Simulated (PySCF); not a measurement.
# C9H6O at 2 levels of theory: results, times and hardware

C9H6O (SMILES C#Cc1ccccc1C=O) has 16 atoms, and is taken here as neutral and with spin multiplicity 1. An NMR calculation at the PBE0/pcSseg-1 level (200 basis functions) took 31 s in PySCF, on 1 thread of an Arm Neoverse V1. Every run below took under a minute.

Neighbour distances: C–O 1.21 Å, C–C 1.20 to 1.47 Å, C–H 1.05 to 1.11 Å. NMR calculations, run with PySCF 2.14.0 (with in-house routines). Settings: density fitting. Hardware for each run: 1 thread of an Arm Neoverse V1.

| Method | Basis | Mean C shielding (ppm) | Mean H shielding (ppm) | HOMO–LUMO gap (eV) | Wall time | Notes |
| --- | --- | --- | --- | --- | --- | --- |
| KT3 | 6-31G* (152 functions) | 81.6 | 25.35 | 3.07 | 27 s |  |
| PBE0 | pcSseg-1 (200 functions) | 53.6 | 24.00 | 5.22 | 31 s | also field gradients |

No ratio is drawn from the two times, since the runs differ in settings.

Times are wall-clock times, each measured once on a shared host, where other jobs can slow it. Results belong to these settings; their convergence is not shown here.
